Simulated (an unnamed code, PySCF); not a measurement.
The cost of calculations on C5H12O

C5H12O (SMILES COCC(C)C) has 18 atoms, and is taken here as neutral and with spin multiplicity 1.

Neighbour distances: C–O 1.39 to 1.40 Å, C–C 1.52 Å, C–H 1.10 to 1.11 Å. NMR calculations, computed with PySCF 2.14.0 (with in-house routines). Settings: pcSseg-1 (162 functions); density fitting. Each one ran with 1 thread of an Arm Neoverse N1.

Method    Mean C shielding (ppm)  Mean H shielding (ppm)  HOMO–LUMO gap (eV)  Wall time
B97-D     135.3                   29.47                   6.61                41 s
KT3       139.5                   29.43                   6.51                41 s
B3LYP     135.4                   29.50                   8.27                28 s
PBE0      141.9                   29.42                   8.83                28 s
mPW1PW91  141.1                   29.47                   8.92                27 s

At the same numerical settings on the same kind of machine, PBE0 took about 0.67 times as long as B97-D. A ratio under one can come from fewer iterations or a quieter host.

Another geometry was used too. Neighbour distances: C–O 1.40 to 1.41 Å, C–C 1.53 Å, C–H 1.11 to 1.12 Å. Single points, computed with the unnamed code. Each run used 2 threads of an Intel Xeon at 2.7 GHz.

Method   Basis                       Energy (hartree)  Correlation energy (hartree)  Notes
MP2      def2-TZVPP (354 functions)  −272.40069        −1.12228                      6 frozen orbitals
CCSD(T)  def2-SVP (144 functions)    −271.99085        −1.01492                      6 frozen orbitals

Another geometry was used too. Neighbour distances: C–O 1.40 to 1.41 Å, C–C 1.53 Å, C–H 1.09 to 1.10 Å. Single point, run with the unnamed code. Settings: def2-SVP (144 functions); no search from other starts. r²SCAN-D4 result: energy −272.59939 hartree, HOMO–LUMO gap 7.57 eV.

The CCSD(T)/def2-SVP run was launched with:
    dft run input.yaml --threads 2 --pin off --max-ram 5220MiB --events-out events.jsonl --progress --plain --runs-dir runs

Each time is the wall time of a single run on a host shared with other jobs, which makes it rough. The unnamed code was a development build of December 2026. The results hold for the settings shown, and need not be converged.
